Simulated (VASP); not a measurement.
# Timings for Na3ReF6: LDA and r²SCAN

The system is a crystal of composition Na3ReF6. A run at the r²SCAN level (10 atoms, 7×7×7 k mesh) finished in 11 min in VASP, with 1 MPI rank on an Intel Xeon.

Cell: 10 atoms, space group Fm-3m, edges of 5.694 Å, angles of 60°, 13.06 Å³ per atom. Single points with forces, stress and fields on a grid, computed with VASP 6.6.1. Settings: no spin polarisation.

| Method | Basis | k mesh | Gap (eV) | Pressure (GPa) | Largest force (eV/Å) | Wall time | Hardware |
| --- | --- | --- | --- | --- | --- | --- | --- |
| LDA | PAW (F, Na_pv, Re), 600 eV | 4×4×4 | none | 75.4 | 18.321 | 2.4 min | 1 MPI rank, AMD EPYC (Zen 3) |
| r²SCAN | PAW (F, Na_pv, Re), 660 eV | 7×7×7 | none | 81.1 | 19.567 | 11 min | 1 MPI rank, Intel Xeon |

No ratio is drawn from the two times, since the runs differ in hardware and settings. The forces show that the atoms are well away from equilibrium. The time of r²SCAN includes a first step with PBE, which took 3.1 min.

Each step of the r²SCAN run was launched with `mpirun -np 1 vasp_std > vasp.out`.

Times are wall-clock times, each measured once on a shared host, where other jobs can slow it. The results hold for the settings shown, and need not be converged.
